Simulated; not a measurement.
# What PBE and PBE0 cost for C8H14F4O2S

C8H14F4O2S has 29 atoms, and is taken here with a charge of +1 and with spin multiplicity 2. A run at the PBE0-D4/def2-SVP level (284 basis functions) needed 52 s, on 4 threads of an Arm Neoverse V2. Every run below took under a minute.

Neighbour distances include: S–O 1.47 Å, C–S 1.79 to 1.86 Å, C–F 1.37 Å, C–C 1.50 to 1.54 Å. Single points, computed with an electronic-structure code. Settings: def2-SVP (284 functions); unrestricted; no search from other starts. Each run used 4 threads of an Arm Neoverse V2.
- PBE-D4 (started from an earlier run): 20 s; energy −1259.05554 hartree
- PBE0-D4: 52 s; energy −1259.10220 hartree

No ratio is drawn from the two times, since the runs differ in settings.

The PBE0-D4 run was launched with `dft run in.yaml --threads 4 --pin off --events-out ev --progress --plain --max-ram 6963MiB`.

Times are wall-clock times, each measured once on a host shared with other jobs, which makes it rough. The times of the program are those of a development build of December 2026. Results belong to these settings; their convergence is not shown here.
